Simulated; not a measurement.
# How long does CCSD(T) take for CH3AuGe?

CH3AuGe (SMILES [CH2]1[GeH+][Au-]1) has 6 atoms, and is taken here as neutral and with spin multiplicity 1. A run at the CCSD(T)/def2-TZVP level (137 basis functions) finished in 49 s, on 2 threads of an Arm Neoverse V1.

Neighbour distances include: Au–Ge 2.68 Å, Au–C 2.08 Å, Ge–C 1.98 Å, Ge–H 1.60 Å. Single points, computed with an electronic-structure code. Settings: core potential. Each run used 2 threads of an Arm Neoverse V1.

| Method | Basis | Energy (hartree) | Correlation energy (hartree) | HOMO–LUMO gap (eV) | Dipole (D) | Wall time | Notes |
| --- | --- | --- | --- | --- | --- | --- | --- |
| PBE0 | def2-TZVPD (161 functions) | −2252.30869 | – | 3.35 | 2.54 | 5.7 s | also forces |
| CCSD(T) | def2-TZVP (137 functions) | −2250.59448 | −0.86258 | – | – | 49 s | 10 frozen orbitals |

No ratio is drawn from the two times, since the runs differ in settings.

The CCSD(T)/def2-TZVP run was launched with `dft run input.yaml --threads 2 --pin off --max-ram 4350MiB --events-out events.jsonl --progress --plain --runs-dir runs`.

Each time is the wall time of a single run on a shared host, where other jobs can slow it. The program was a development build of December 2026, and later builds may differ in speed. Unless noted, its times include a search for a lower state from other starts. The results hold for the settings shown, and need not be converged.
